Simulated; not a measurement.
# Timings for C4H12OSi: LDA, CCSD(T) and more

C4H12OSi has 18 atoms, and is taken here as neutral and with spin multiplicity 1. A run at the CCSD(T)/def2-SVP level (148 basis functions) needed 27 s, on 4 threads of an Arm Neoverse V2, building on an earlier run.

Neighbour distances include: Si–O 1.69 Å, Si–C 1.88 to 1.89 Å, C–O 1.42 Å, C–C 1.52 Å. Single points, computed with an electronic-structure code. Settings: no search from other starts. Each one ran with 4 threads of an Arm Neoverse V2.

| Method | Basis | Energy (hartree) | Correlation energy (hartree) | HOMO–LUMO gap (eV) | Wall time | Notes |
| --- | --- | --- | --- | --- | --- | --- |
| LDA | def2-TZVP (264 functions) | −521.29067 | – | 6.36 | 1.6 s | started from an earlier run |
| BLYP-D4 | def2-TZVP (264 functions) | −524.43370 | – | 6.44 | 2.8 s | started from an earlier run |
| r²SCAN-D4 | def2-TZVP (264 functions) | −524.36274 | – | 7.32 | 5.5 s | started from an earlier run |
| HF | STO-3G (46 functions) | −516.11896 | – | 20.92 | 0.15 s |  |
| PBE0-D4 | def2-TZVP (264 functions) | −524.13186 | – | 8.80 | 4.8 s | started from an earlier run |
| ωB97M-V | def2-TZVP (264 functions) | −524.37733 | – | 12.57 | 12 s | started from an earlier run |
| MP2 | def2-TZVP (264 functions) | −523.45422 | −1.03770 | – | 3.9 s | 10 frozen orbitals; started from an earlier run |
| CCSD(T) | def2-SVP (148 functions) | −523.01633 | −0.96817 | – | 27 s | 10 frozen orbitals; started from an earlier run |

No ratio to LDA/def2-TZVP is drawn for the higher levels, because of different settings or a start from an earlier run.

The CCSD(T)/def2-SVP run was launched with `dft run in.yaml --threads 4 --pin off --events-out ev --progress --plain --max-ram 4787MiB`.

Each time is the wall time of a single run on a host shared with other jobs, which makes it rough. The program was a development build of December 2026, and later builds may differ in speed. The results hold for the settings shown, and need not be converged.
